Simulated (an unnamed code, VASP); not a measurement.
# BeZnO2: results and run times by method

The system is an interface cell of composition BeZnO2. A run at the HSE06 level (4 atoms, 4×4×2 k mesh) took 3.8 min in VASP, with 1 MPI rank on an Intel Xeon Platinum 8488C (Sapphire Rapids).

Cell: 4 atoms, edges of 3.230, 3.230 and 4.638 Å, angles of 90°, 90° and 120°. Single points with forces and stress, run with VASP 6.6.1. Settings: plane waves to 520 eV with PAW (Be, O, Zn); no spin polarisation. Each one ran with 1 MPI rank on an Intel Xeon Platinum 8488C (Sapphire Rapids).

| Method | k mesh | Gap (eV) | Largest force (eV/Å) | Wall time |
| --- | --- | --- | --- | --- |
| PBEsol | 6×6×4 | 2.19 | 0.055 | 10 s |
| HSE06 | 4×4×2 | 4.03 | 0.240 | 3.8 min |

No cost ratio is given, since the runs differ in settings. The time of HSE06 includes a first step with PBE, which took 4.6 s.

The cell is the same as above. Single point with forces, populations and analysis of states, computed with the unnamed code. Settings: plane waves to 420 eV with PAW; a 4×4×2 k mesh; no spin polarisation. HSE06 result: gap 4.06 eV, largest force 0.274 eV/Å.

Each step of the HSE06 (VASP) run was launched with `mpirun -np 1 vasp_std > vasp.out`.

Times are wall-clock times, each measured once on a shared host, where other jobs can slow it. The unnamed code was a development build of December 2026. Gaps lie between the cell's highest filled and lowest empty level on the k mesh. Results belong to these settings; their convergence is not shown here.
